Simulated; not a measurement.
# What HF and r²SCAN cost for Al2N2H6Cl2

Al2N2H6Cl2 has 12 atoms, and is taken here as neutral and with spin multiplicity 1. A run at the r²SCAN-D4/def2-SVP level (130 basis functions) took 3.6 s, on 2 threads of an Arm Neoverse V2.

Neighbour distances include: Al–Cl 2.04 to 2.05 Å, Al–Al 2.50 Å, Al–N 2.02 to 2.08 Å, N–N 1.44 Å. No bond of normal length joins Al2N2H4Cl2, H and H, which come within 0.92 Å. Single points, run with an electronic-structure code. Each run used 2 threads of an Arm Neoverse V2.
- r²SCAN-D4 (def2-SVP, 130 functions; no search from other starts): 3.6 s; energy −1517.73493 hartree, HOMO–LUMO gap 2.41 eV
- HF (STO-3G, 52 functions): 0.26 s; energy −1498.20269 hartree

No cost ratio is given, since the runs differ in settings.

The r²SCAN-D4/def2-SVP run was launched with `dft run input.yaml --threads 2 --pin off --max-ram 6090MiB --events-out events.jsonl --progress --plain --runs-dir runs`.

Times are wall-clock times, each measured once on a host shared with other jobs, which makes it rough. The times of the program are those of a development build of December 2026. Unless noted, its times include a search for a lower state from other starts. Results belong to these settings; their convergence is not shown here.
